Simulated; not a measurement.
# C7H13: results and run times by method

C7H13 (SMILES C=C(C)[C+](C)CC) has 20 atoms, and is taken here with a charge of +1 and with spin multiplicity 1. A run at the r²SCAN-D4/def2-SVP level (163 basis functions) finished in 2.7 s, on 4 threads of an Arm Neoverse V2. Every run below took under ten seconds.

Neighbour distances: C–C 1.36 to 1.55 Å, C–H 1.08 to 1.10 Å. Single points, run with an electronic-structure code. Each run used 4 threads of an Arm Neoverse V2.
- r²SCAN-D4 (def2-SVP, 163 functions; no search from other starts): 2.7 s; energy −273.89680 hartree
- HF (STO-3G, 48 functions): 0.28 s; energy −269.17502 hartree

No cost ratio is given, since the runs differ in settings.

The r²SCAN-D4/def2-SVP run was launched with `dft run input.yaml --threads 4 --pin off --max-ram 7830MiB --events-out events.jsonl --progress --plain --runs-dir runs`.

Times are wall-clock times, each measured once on a host shared with other jobs, which makes it rough. The times of the program are those of a development build of December 2026. Unless noted, its times include a search for a lower state from other starts. The results hold for the settings shown, and need not be converged.
